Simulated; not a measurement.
The cost of calculations on C6H9ClS

C6H9ClS (SMILES CC=C(CCl)C(C)=S) has 17 atoms, and is taken here as neutral and with spin multiplicity 1. A run at the r²SCAN-D4/def2-SVP level (165 basis functions) needed 2.2 s, on 4 threads of an Arm Neoverse V2. Every run below took under ten seconds.

Neighbour distances: C–Cl 1.80 Å, C–S 1.64 Å, C–C 1.35 to 1.50 Å, C–H 1.08 to 1.09 Å. Single points, computed with an electronic-structure code. Each run used 4 threads of an Arm Neoverse V2.

Method     Basis                     Energy (hartree)  Wall time  Notes
r²SCAN-D4  def2-SVP (165 functions)  −1091.77687       2.2 s      no search from other starts
HF         STO-3G (57 functions)     −1077.35631       0.24 s

No ratio is drawn from the two times, since the runs differ in settings.

The r²SCAN-D4/def2-SVP run was launched with:
    dft run input.yaml --threads 4 --pin off --max-ram 7830MiB --events-out events.jsonl --progress --plain --runs-dir runs

Each time is the wall time of a single run on a shared host, where other jobs can slow it. The program was a development build of December 2026, and later builds may differ in speed. Unless noted, its times include a search for a lower state from other starts. The results hold for the settings shown, and need not be converged.
